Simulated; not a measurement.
# How long does r²SCAN take for GeNHOBrF?

GeNHOBrF (SMILES O[N]=[Ge]([F])[Br]) has 6 atoms, and is taken here as neutral and with spin multiplicity 1. A run at the r²SCAN-D4/def2-SVP level (111 basis functions) needed 2.7 s, on 2 threads of an Arm Neoverse V1. Every run below took under ten seconds.

Neighbour distances include: Ge–Br 2.41 Å, Ge–F 2.11 Å, Ge–N 2.03 Å, N–O 1.25 Å. Single points, run with an electronic-structure code. Each one ran with 2 threads of an Arm Neoverse V1.
- r²SCAN-D4 (def2-SVP, 111 functions; no search from other starts): 2.7 s; energy −4880.64938 hartree
- HF (STO-3G, 52 functions): 0.40 s; energy −4822.51031 hartree

No ratio is drawn from the two times, since the runs differ in settings.

The r²SCAN-D4/def2-SVP run was launched with `dft run input.yaml --threads 2 --pin off --max-ram 4350MiB --events-out events.jsonl --progress --plain --runs-dir runs`.

Each time is the wall time of a single run on a host shared with other jobs, which makes it rough. The program was a development build of December 2026, and later builds may differ in speed. Unless noted, its times include a search for a lower state from other starts. The results hold for the settings shown, and need not be converged.
